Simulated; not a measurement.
# Si2H3OF: results and run times by method

Si2H3OF has 7 atoms, and is taken here with a charge of −1 and with spin multiplicity 2. A run at the MP2/def2-SVP level (79 basis functions) needed 2.1 s, on 1 thread of an Arm Neoverse N1. Every run below took under a minute.

Neighbour distances: Si–F 1.73 Å, Si–O 1.63 to 1.79 Å, Si–H 1.50 to 1.51 Å. Single points, run with an electronic-structure code. Settings: def2-SVP (79 functions); unrestricted. Each one ran with 1 thread of an Arm Neoverse N1.

| Method | Energy (hartree) | Correlation energy (hartree) | Wall time | Notes |
| --- | --- | --- | --- | --- |
| PBE | −755.15498 | – | 6.6 s |  |
| r²SCAN | −755.50388 | – | 13 s |  |
| HF | −753.68387 | – | 1.9 s |  |
| B3LYP | −755.67602 | – | 6.6 s |  |
| MP2 | −754.23211 | −0.54824 | 2.1 s | 12 frozen orbitals |

No ratio to PBE is drawn for r²SCAN, B3LYP or MP2, because of searches for a lower state.

The MP2 run was launched with `dft run job.yaml --threads 1 --pin off --max-ram 3480MiB --events-out events.jsonl --progress --plain --runs-dir runs`.

Times are wall-clock times, each measured once on a shared host, where other jobs can slow it. The times of the program are those of a development build of December 2026. Unless noted, its times include a search for a lower state from other starts. Results belong to these settings; their convergence is not shown here.
